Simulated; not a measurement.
# What r²SCAN and PBE0 cost for LiBH2SeO2

LiBH2SeO2 has 7 atoms, and is taken here as neutral and with spin multiplicity 3, which need not be its ground state. A run at the PBE0/def2-TZVPD level (209 basis functions) took 53 s, on 1 thread of an Intel Xeon Platinum 8488C (Sapphire Rapids).

Neighbour distances include: B–Se 1.92 Å, Li–Se 2.36 Å, B–O 1.36 to 1.42 Å, Li–O 1.88 Å. Single point, run with an electronic-structure code. Settings: def2-TZVPD (209 functions); unrestricted. PBE0 took 53 s on 1 thread of an Intel Xeon Platinum 8488C (Sapphire Rapids). Result: energy −2585.21049 hartree.

Another geometry was used too. Neighbour distances include: B–Se 1.90 Å, Li–Se 2.35 Å, B–O 1.34 to 1.41 Å, Li–O 1.86 Å. Single point, computed with an electronic-structure code. Settings: def2-SVP (93 functions); unrestricted; no search from other starts. r²SCAN-D4 took 4.5 s on 1 thread of an Intel Xeon Platinum 8488C (Sapphire Rapids). Result: energy −2585.09989 hartree.

The PBE0/def2-TZVPD run was launched with `dft run input.yaml --threads 1 --pin off --max-ram 2610MiB --events-out events.jsonl --progress --plain --runs-dir runs`.

Each time is the wall time of a single run on a host shared with other jobs, which makes it rough. The times of the program are those of a development build of December 2026. Unless noted, its times include a search for a lower state from other starts. The results hold for the settings shown, and need not be converged.
